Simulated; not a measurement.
# How long does HSE06 take for Ge54H?

The system is a supercell of composition Ge54H with a charge of −1 per cell. A run at the HSE06 level (55 atoms, 1×1×1 shifted k mesh) finished in 27 s, on one NVIDIA H100 GPU and 2 threads of an AMD EPYC 7R13 (Zen 3). Every run below took under a minute.

Cell: 55 atoms, edges of 12.032 Å, angles of 60°, 22.40 Å³ per atom. Single points with forces, computed with an electronic-structure code. Settings: no spin polarisation. Hardware for each run: one NVIDIA H100 GPU and 2 threads of an AMD EPYC 7R13 (Zen 3).

| Method | Basis | k mesh | Gap (eV) | Largest force (eV/Å) | Wall time |
| --- | --- | --- | --- | --- | --- |
| PBE | PAW (an earlier set), 420 eV | 2×2×2 shifted | 0.07 | 0.259 | 3.5 s |
| r²SCAN | PAW (an earlier set), 500 eV | 1×1×1 shifted | 0.66 | 0.095 | 2.8 s |
| HSE06 | PAW (an earlier set), 420 eV | 1×1×1 shifted | – | 0.081 | 27 s |

No ratio to PBE is drawn for r²SCAN or HSE06, since the runs differ in settings. At one k point in this cell, the results of HSE06 may be off. A busy host probably lengthened the runs of PBE, r²SCAN and HSE06.

Each time is the wall time of a single run on a shared host, where other jobs can slow it. Other jobs may have used the GPU too. The program was a development build of December 2026, and later builds may differ in speed. Gaps lie between the cell's highest filled and lowest empty level on the k mesh. The results hold for the settings shown, and need not be converged.
